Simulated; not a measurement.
# The cost of calculations on C2H8FSi2

C2H8FSi2 (SMILES CC([SiH2+])[SiH2]F) has 13 atoms, and is taken here with a charge of +1 and with spin multiplicity 1. A run at the r²SCAN-D4/def2-SVP level (118 basis functions) finished in 2.7 s, on 2 threads of an Arm Neoverse V1. Every run below took under ten seconds.

Neighbour distances include: Si–F 1.61 Å, Si–C 1.87 to 1.98 Å, C–C 1.55 Å, Si–H 1.45 to 1.46 Å. Single points, run with an electronic-structure code. Hardware for each run: 2 threads of an Arm Neoverse V1.

| Method | Basis | Energy (hartree) | Wall time | Notes |
| --- | --- | --- | --- | --- |
| r²SCAN-D4 | def2-SVP (118 functions) | −759.12741 | 2.7 s | no search from other starts |
| HF | STO-3G (41 functions) | −748.54207 | 0.20 s |  |

No ratio is drawn from the two times, since the runs differ in settings.

The r²SCAN-D4/def2-SVP run was launched with `dft run input.yaml --threads 2 --pin off --max-ram 4350MiB --events-out events.jsonl --progress --plain --runs-dir runs`.

Times are wall-clock times, each measured once on a shared host, where other jobs can slow it. The times of the program are those of a development build of December 2026. Unless noted, its times include a search for a lower state from other starts. Results belong to these settings; their convergence is not shown here.
